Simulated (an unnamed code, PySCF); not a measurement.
# Timings for C7H7OP: r²SCAN and more

C7H7OP (SMILES C=Cc1ocpc1C=C) has 16 atoms, and is taken here as neutral and with spin multiplicity 1.

Neighbour distances: C–P 1.71 to 1.78 Å, C–O 1.33 to 1.34 Å, C–C 1.33 to 1.45 Å, C–H 1.08 Å. Single points, computed with the unnamed code. Each run used 2 threads of an Arm Neoverse V2.
- r²SCAN-D4 (def2-SVP, 165 functions; no search from other starts): 4.8 s; energy −686.88531 hartree
- HF (STO-3G, 56 functions): 0.44 s; energy −676.56316 hartree

No ratio is drawn from the two times, since the runs differ in settings.

Another geometry was used too. Neighbour distances: C–P 1.71 to 1.78 Å, C–O 1.33 to 1.34 Å, C–C 1.33 to 1.44 Å, C–H 1.08 Å. NMR calculation with field gradients and a triplet excitation, computed with PySCF 2.14.0 (with in-house routines). Settings: pcSseg-1 (195 functions); density fitting; PBE0. Result: mean C shielding 42.7 ppm, mean H shielding 25.00 ppm, HOMO–LUMO gap 4.91 eV.

The r²SCAN-D4/def2-SVP run was launched with `dft run input.yaml --threads 2 --pin off --max-ram 5220MiB --events-out events.jsonl --progress --plain --runs-dir runs`.

Each time is the wall time of a single run on a shared host, where other jobs can slow it. The times of the unnamed code are those of a development build of December 2026. Unless noted, its times include a search for a lower state from other starts. Results belong to these settings; their convergence is not shown here.
